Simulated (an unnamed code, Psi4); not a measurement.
# The cost of calculations on SnH3O

SnH3O (SMILES [OH][SnH2]) has 5 atoms, and is taken here as neutral and with spin multiplicity 2. A run at the CCSD(T)/def2-TZVPP level (123 basis functions) finished in 3.8 s in the unnamed code, on one NVIDIA H100 GPU and 2 threads of an AMD EPYC 7R13 (Zen 3).

Neighbour distances: Sn–O 1.98 Å, Sn–H 1.72 to 1.73 Å, O–H 0.96 Å. Single points, computed with the unnamed code. Settings: unrestricted.

| Method | Basis | Energy (hartree) | Correlation energy (hartree) | Wall time | Hardware | Notes |
| --- | --- | --- | --- | --- | --- | --- |
| PBE | STO-3G (35 functions) | −6040.54447 | – | 2.6 s | 1 thread, Arm Neoverse V2 |  |
| SVWN5 | STO-3G (35 functions) | −6034.91427 | – | 1.5 s | 1 thread, Arm Neoverse V2 |  |
| r²SCAN | STO-3G (35 functions) | −6041.40073 | – | 8.4 s | 1 thread, Arm Neoverse V2 |  |
| HF | STO-3G (35 functions) | −6038.83510 | – | 0.62 s | 1 thread, Arm Neoverse V2 |  |
| B3LYP | STO-3G (35 functions) | −6041.23675 | – | 3.3 s | 1 thread, Arm Neoverse V2 |  |
| PBE0 | STO-3G (35 functions) | −6040.88857 | – | 3.3 s | 1 thread, Arm Neoverse V2 |  |
| ωB97M-V | STO-3G (35 functions) | −6041.33916 | – | 36 s | 1 thread, Arm Neoverse V2 |  |
| B2PLYP | STO-3G (35 functions) | −6040.65630 | – | 3.6 s | 1 thread, Arm Neoverse V2 | 19 frozen orbitals |
| MP2 | STO-3G (35 functions) | −6038.90232 | −0.06721 | 0.64 s | 1 thread, Arm Neoverse V2 | 19 frozen orbitals |
| RPA@PBE | STO-3G (35 functions) | −6038.98401 | −0.17993 | 3.3 s | 1 thread, Arm Neoverse V2 | 19 frozen orbitals |
| CCSD(T) | STO-3G (35 functions) | −6038.92987 | −0.09476 | 0.86 s | 1 thread, Arm Neoverse V2 | 19 frozen orbitals |
| CCSD(T) | def2-TZVP (99 functions) | −290.54309 | −0.57461 | 42 s | 1 thread, AMD EPYC 9R45 (Zen 5) | 5 frozen orbitals; core potential |
| CCSDT | STO-3G (35 functions) | −6038.93061 | −0.09551 | 1.9 s | 1 thread, Arm Neoverse V2 | 19 frozen orbitals |
| CCSDT(Q) | STO-3G (35 functions) | −6038.93063 | −0.09552 | 2.7 s | 1 thread, Arm Neoverse V2 | 19 frozen orbitals |
| full CI | STO-3G (35 functions) | −6038.93056 | – | 58 s | 1 thread, Arm Neoverse V2 | 19 frozen orbitals |

No ratio to PBE/STO-3G is drawn for the higher levels, because of different hardware or settings or searches for a lower state. CCSDT(Q)/STO-3G lies 0.76 millihartree below CCSD(T)/STO-3G.

The geometry is the same as above. Single points, computed with Psi4 1.11. Settings: unrestricted; core potential.

| Method | Basis | Energy (hartree) | Dipole (D) | Notes |
| --- | --- | --- | --- | --- |
| PBE | def2-TZVP (99 functions) | −291.24188 | 1.54 | also forces |
| TPSS | def2-TZVP (99 functions) | −291.25348 | 1.57 | also forces |
| HF | def2-SVP (55 functions) | −289.85686 | 2.26 |  |
| B3LYP | def2-SVP (55 functions) | −291.29275 | 1.64 | also forces |

No ratio to PBE/def2-TZVP is drawn for TPSS/def2-TZVP or B3LYP/def2-SVP, since the runs differ in hardware or settings.

Neighbour distances: Sn–O 1.98 Å, Sn–H 1.72 to 1.73 Å, O–H 0.96 Å. Single points, computed with the unnamed code. Settings: def2-TZVPP (123 functions); unrestricted; core potential.

| Method | Energy (hartree) | Correlation energy (hartree) | Wall time | Hardware | Notes |
| --- | --- | --- | --- | --- | --- |
| LDA | −290.42600 | – | 0.66 s | 2 threads, AMD EPYC 7R13 (Zen 3) |  |
| CCSD(T) | −290.55622 | −0.58551 | 3.8 s | 1 × NVIDIA H100 + 2 threads, AMD EPYC 7R13 (Zen 3) | 5 frozen orbitals |

No ratio is drawn from the two times, since the runs differ in hardware and settings.

The CCSD(T)/def2-TZVPP run was launched with `dft run in.yaml --threads 2 --pin off --events-out ev --progress --plain --max-ram 22528MiB --backend cuda --devices 0, --max-vram 18GiB`.

Times are wall-clock times, each measured once on a shared host, where other jobs can slow it. Other jobs may have used the GPU too. The unnamed code was a development build of December 2026, and later builds may differ in speed. Unless noted, its times include a search for a lower state from other starts. Results belong to these settings; their convergence is not shown here.
